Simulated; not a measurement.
# Timings for ZrH3OF3: LDA and B3LYP

ZrH3OF3 has 8 atoms, and is taken here as neutral and with spin multiplicity 1. A geometry optimisation at the B3LYP/def2-SVP level (102 basis functions) needed 31 s, on 2 threads of an Arm Neoverse V1.

Neighbour distances at the start: Zr–F 1.91 Å, Zr–O 2.01 Å, O–H 0.96 Å, H–H 0.72 Å. No bond of normal length joins ZrHOF3 and H2, which come within 2.22 Å. Geometry optimisation, run with an electronic-structure code. Settings: def2-SVP (102 functions); core potential. B3LYP took 31 s on 2 threads of an Arm Neoverse V1. Result: energy −423.63131 hartree, dipole 2.92 D.

Neighbour distances at the start: Zr–F 1.89 Å, Zr–O 2.00 Å, O–H 0.97 Å, H–H 0.73 Å. No bond of normal length joins ZrHOF3 and H2, which come within 2.21 Å. Geometry optimisation, run with an electronic-structure code. Settings: def2-SVP (102 functions); core potential. LDA took 6.6 s on 2 threads of an Intel Xeon 6975P-C (Granite Rapids). Result: energy −421.04105 hartree, dipole 3.40 D.

The B3LYP run was launched with `dft run input.yaml --threads 2 --pin off --max-ram 3072MiB --backend cpu --events-out ev --progress --plain --runs-dir out`.

Each time is the wall time of a single run on a shared host, where other jobs can slow it. The program was a development build of December 2026, and later builds may differ in speed. Unless noted, its times include a search for a lower state from other starts. Results belong to these settings; their convergence is not shown here.
